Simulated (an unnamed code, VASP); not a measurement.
# How long does HSE06 take for MgLa8Ga8O24?

The system is a supercell of composition MgLa8Ga8O24. A run at the HSE06 level (41 atoms, 1×1×1 shifted k mesh) needed 58 s in the unnamed code, on 8 threads of an Intel Xeon 6975P-C (Granite Rapids).

Cell: 41 atoms, edges of 7.729 Å, angles of 90°, 11.26 Å³ per atom. Single point with forces, populations and analysis of states, run with the unnamed code. Settings: plane waves to 420 eV with PAW; a 1×1×1 shifted k mesh; no spin polarisation; symmetry off. HSE06 took 58 s on 8 threads of an Intel Xeon 6975P-C (Granite Rapids). Result: gap 1.44 eV, largest force 0.245 eV/Å.

At one k point in this cell, the results of HSE06 may be off.

The cell is the same as above. Single point with forces, stress and fields on a grid, run with VASP 6.6.1. Settings: plane waves to 520 eV with PAW (Ga_d, La, Mg, O); a 1×1×1 shifted k mesh; no spin polarisation; symmetry off. PBEsol result: gap 0.39 eV, pressure 10.3 GPa, largest force 0.128 eV/Å.

The HSE06 run was launched with `dft run in.yaml --threads 8 --pin off --max-ram 13300MiB --runs-dir r --events-out ev --progress --plain`.

Each time is the wall time of a single run on a shared host, where other jobs can slow it. The times of the unnamed code are those of a development build of December 2026. Gaps lie between the cell's highest filled and lowest empty level on the k mesh. The 1×1×1 mesh is coarse, and a denser one would cost more. Results belong to these settings; their convergence is not shown here.
